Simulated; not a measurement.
# How long does CCSD(T) take for C2H4OS?

C2H4OS has 8 atoms, and is taken here as neutral and with spin multiplicity 1. A run at the CCSD(T)/def2-TZVPP level (191 basis functions) finished in 66 s, on 2 threads of an Arm Neoverse V2. Every run below took under five minutes.

Neighbour distances include: C–S 1.75 Å, C–O 1.36 Å, C–C 1.33 Å, S–H 1.34 Å. Single points, computed with an electronic-structure code. Settings: def2-TZVPP (191 functions). Each run used 2 threads of an Arm Neoverse V2.
- PBE-D4: 1.9 s; energy −551.73056 hartree
- r²SCAN-D4: 4.4 s; energy −551.96572 hartree
- B3LYP-D4: 3.1 s; energy −552.10687 hartree
- PBE0-D4: 2.7 s; energy −551.76673 hartree, HOMO–LUMO gap 6.31 eV
- ωB97M-V: 9.0 s; energy −551.99432 hartree
- CCSD(T) (8 frozen orbitals): 66 s; energy −551.30195 hartree, correlation energy −0.80528 hartree

With matching settings and hardware, r²SCAN-D4 took about 2.3 times as long as PBE-D4, ωB97M-V about 4.7 times and CCSD(T) about 34 times.

The CCSD(T) run was launched with `dft run in.yaml --threads 2 --pin off --events-out ev --progress --plain --max-ram 4352MiB`.

Each time is the wall time of a single run on a shared host, where other jobs can slow it. The program was a development build of December 2026, and later builds may differ in speed. Unless noted, its times include a search for a lower state from other starts. Results belong to these settings; their convergence is not shown here.
